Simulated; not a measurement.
# What wPBEh and B2GP-PLYP cost for C3H4N2O

C3H4N2O (SMILES NC1=NC=C1O) has 10 atoms, and is taken here as neutral and with spin multiplicity 3, which need not be its ground state. A run at the B2GP-PLYP/def2-mTZVPP level (149 basis functions) took 6.5 s, on 4 threads of an Arm Neoverse V2. Every run below took under ten seconds.

Neighbour distances include: C–O 1.34 Å, C–N 1.29 to 1.54 Å, C–C 1.33 to 1.52 Å, O–H 0.96 Å. Single point with forces, computed with an electronic-structure code. Settings: def2-mTZVPP (149 functions); unrestricted. B2GP-PLYP (6 frozen orbitals) took 6.5 s on 4 threads of an Arm Neoverse V2. Result: energy −301.02180 hartree.

Another geometry was used too. Neighbour distances include: C–O 1.29 Å, C–N 1.24 to 1.48 Å, C–C 1.28 to 1.86 Å, O–H 0.92 Å. The geometry need not be a minimum. Single point with forces, run with an electronic-structure code. Settings: aug-cc-pVDZ (174 functions); unrestricted; density fitting. wPBEh took 8.0 s on 4 threads of an Arm Neoverse V2. Result: energy −300.97007 hartree, dipole 3.03 D.

The B2GP-PLYP/def2-mTZVPP run was launched with `dft run in.yaml --threads 4 --pin off --events-out ev --progress --plain --max-ram 10444MiB`.

Times are wall-clock times, each measured once on a host shared with other jobs, which makes it rough. The program was a development build of December 2026, and later builds may differ in speed. Unless noted, its times include a search for a lower state from other starts. The results hold for the settings shown, and need not be converged.
